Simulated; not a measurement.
# BeZnSiH2: results and run times by method

BeZnSiH2 has 5 atoms, and is taken here as neutral and with spin multiplicity 3, which need not be its ground state. A run at the PBE0/def2-TZVPD level (134 basis functions) took 6.6 s, on 2 threads of an Arm Neoverse V2.

Neighbour distances include: Zn–Si 2.29 Å, Be–Zn 2.69 Å, Be–Si 2.20 Å, Si–H 1.55 Å. Single point, run with an electronic-structure code. Settings: def2-TZVPD (134 functions); unrestricted. PBE0 took 6.6 s on 2 threads of an Arm Neoverse V2. Result: energy −2084.32029 hartree.

Another geometry was used too. Neighbour distances include: Zn–Si 2.39 Å, Be–Zn 2.40 Å, Be–Si 2.12 Å, Si–H 1.50 Å. Single point, computed with an electronic-structure code. Settings: def2-SVP (68 functions); unrestricted; no search from other starts. r²SCAN-D4 took 2.2 s on 2 threads of an Arm Neoverse V2. Result: energy −2084.30223 hartree.

The PBE0/def2-TZVPD run was launched with `dft run input.yaml --threads 2 --pin off --max-ram 4350MiB --events-out events.jsonl --progress --plain --runs-dir runs`.

Each time is the wall time of a single run on a shared host, where other jobs can slow it. The program was a development build of December 2026, and later builds may differ in speed. Unless noted, its times include a search for a lower state from other starts. Results belong to these settings; their convergence is not shown here.
